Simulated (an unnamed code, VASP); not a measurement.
Ag14: results and run times by method

The system is an interface cell of composition Ag14. A relaxation of the atoms and part of the cell at the r²SCAN level (14 atoms, 12×4×5 k mesh) finished in 9.2 min in the unnamed code, on 4 threads of an Intel Xeon Platinum 8488C (Sapphire Rapids).

Starting cell: 14 atoms, edges of 2.902, 8.706 and 11.430 Å, angles of 90°. Relaxation of the atoms and part of the cell, run with the unnamed code. Settings: plane waves to 500 eV with PAW (an earlier set); a 12×4×5 k mesh; no spin polarisation. r²SCAN took 9.2 min on 4 threads of an Intel Xeon Platinum 8488C (Sapphire Rapids). Result: no gap.

Another structure of this composition: 14 atoms, edges of 2.933, 8.799 and 10.582 Å, angles of 90°. Single point with forces and stress, run with VASP 6.6.1. Settings: plane waves to 400 eV with PAW (Ag); a 12×4×5 k mesh; no spin polarisation; PBE. Result: no gap, largest force 0.007 eV/Å.

The r²SCAN run was launched with:
    dft run input.yaml --threads 4 --pin off --max-ram 12288MiB --backend cpu --events-out ev --progress --plain --runs-dir out

Times are wall-clock times, each measured once on a host shared with other jobs, which makes it rough. The times of the unnamed code are those of a development build of December 2026. Results belong to these settings; their convergence is not shown here.
